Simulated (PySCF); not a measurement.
# What PBE and CCSD(T) cost for HfHCl4F

HfHCl4F has 7 atoms, and is taken here as neutral and with spin multiplicity 1. A run at the CCSD(T)/def2-SVP level (123 basis functions) needed 1.9 min in PySCF, on 2 threads of an Intel Xeon 6975P-C (Granite Rapids). Every run below took under five minutes.

Neighbour distances: Hf–Cl 2.32 to 2.38 Å, Hf–F 2.48 Å, F–H 0.94 Å. Single points, run with PySCF 2.14.0. Settings: density fitting; core potential. Hardware for each run: 2 threads of an Intel Xeon 6975P-C (Granite Rapids).

| Method | Basis | Energy (hartree) | Correlation energy (hartree) | HOMO–LUMO gap (eV) | Dipole (D) | Wall time | Notes |
| --- | --- | --- | --- | --- | --- | --- | --- |
| PBE-D4 | def2-TZVPP (269 functions) | −1988.89476 | – | 5.08 | 2.13 | 17 s |  |
| SVWN5 | def2-TZVPP (269 functions) | −1983.05078 | – | 4.98 | 2.10 | 13 s |  |
| r²SCAN-D4 | def2-TZVPP (269 functions) | −1989.58542 | – | 5.60 | 2.24 | 29 s |  |
| B3LYP-D4 | def2-TZVPP (269 functions) | −1989.80150 | – | 6.78 | 2.23 | 14 s |  |
| PBE0-D4 | def2-TZVPP (269 functions) | −1989.00814 | – | 7.26 | 2.25 | 14 s |  |
| ωB97M-V | def2-TZVPP (269 functions) | −1989.52434 | – | 11.57 | 2.32 | 68 s |  |
| PBE-QIDH | def2-TZVPP (269 functions) | −1988.58318 | – | – | – | 17 s | 21 frozen orbitals |
| MP2 | def2-TZVPP (269 functions) | −1987.29512 | −1.34256 | – | – | 6.3 s | 21 frozen orbitals |
| CCSD(T) | def2-SVP (123 functions) | −1986.19863 | −1.01629 | – | – | 1.9 min | 21 frozen orbitals |

On like hardware and at like settings, ωB97M-V/def2-TZVPP took about 4.0 times as long as PBE-D4/def2-TZVPP, PBE-QIDH/def2-TZVPP about as long and MP2/def2-TZVPP about 0.37 times. A ratio under one can come from fewer iterations or a quieter host. No ratio to PBE-D4/def2-TZVPP is drawn for CCSD(T)/def2-SVP, since the runs differ in settings.

The CCSD(T)/def2-SVP run was launched with `python input.py`.

Times are wall-clock times, each measured once on a host shared with other jobs, which makes it rough. Results belong to these settings; their convergence is not shown here.
